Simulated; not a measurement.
# Timings for InHOCl: PBE, CCSD(T) and more

InHOCl has 4 atoms, and is taken here with a charge of −1 and with spin multiplicity 1. A run at the CCSD(T)/def2-TZVPPD level (164 basis functions) needed 22 s, on 2 threads of an Arm Neoverse V1. Every run below took under a minute.

Neighbour distances: In–Cl 2.50 Å, In–O 1.88 Å, In–H 1.73 Å. Single points, run with an electronic-structure code. Settings: def2-TZVPPD (164 functions); core potential. Each one ran with 2 threads of an Arm Neoverse V1.
- PBE-D4: 2.2 s; energy −726.03527 hartree
- r²SCAN-D4: 4.5 s; energy −726.29641 hartree
- B3LYP-D4: 3.3 s; energy −726.38055 hartree
- PBE0-D4: 2.8 s; energy −726.05495 hartree, HOMO–LUMO gap 4.86 eV
- ωB97M-V: 9.0 s; energy −726.18951 hartree
- CCSD(T) (10 frozen orbitals): 22 s; energy −725.03101 hartree, correlation energy −0.79155 hartree

At the same numerical settings on the same kind of machine, r²SCAN-D4 took about 2.1 times as long as PBE-D4, ωB97M-V about 4.2 times and CCSD(T) about 10 times.

The CCSD(T) run was launched with `dft run in.yaml --threads 2 --pin off --events-out ev --progress --plain --max-ram 4352MiB`.

Each time is the wall time of a single run on a shared host, where other jobs can slow it. The times of the program are those of a development build of December 2026. Unless noted, its times include a search for a lower state from other starts. The results hold for the settings shown, and need not be converged.
